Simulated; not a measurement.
# Ge2Te3: results and run times by method

Ge2Te3 has 5 atoms, and is taken here with a charge of −1 and with spin multiplicity 2. A run at the RPA@PBE/def2-TZVPD level (285 basis functions) needed 40 s, on 4 threads of an Arm Neoverse V1, building on an earlier run. Every run below took under five minutes.

Neighbour distances: Ge–Te 2.73 to 2.78 Å. Single points, run with an electronic-structure code. Settings: def2-TZVPD (285 functions); unrestricted; no search from other starts; core potential; started from an earlier run. Hardware for each run: 4 threads of an Arm Neoverse V1.

| Method | Energy (hartree) | Correlation energy (hartree) | Wall time | Notes |
| --- | --- | --- | --- | --- |
| PBE-D4 | −4957.72084 | – | 17 s | also forces |
| revPBE-D4 | −4958.18386 | – | 18 s |  |
| r²SCAN-D4 | −4958.63708 | – | 31 s |  |
| PBE0-D4 | −4957.86170 | – | 32 s |  |
| PBE-QIDH | −4956.69518 | – | 59 s | 30 frozen orbitals |
| MP2 | −4953.82529 | −1.88581 | 45 s | 30 frozen orbitals |
| RPA@PBE | −4954.29586 | −2.44952 | 40 s | 30 frozen orbitals |

No ratio to PBE-D4 is drawn for the higher levels, since the runs differ in settings.

The RPA@PBE run was launched with `dft run in.yaml --threads 4 --pin off --events-out ev --progress --plain --max-ram 4787MiB`.

Times are wall-clock times, each measured once on a host shared with other jobs, which makes it rough. The program was a development build of December 2026, and later builds may differ in speed. The results hold for the settings shown, and need not be converged.
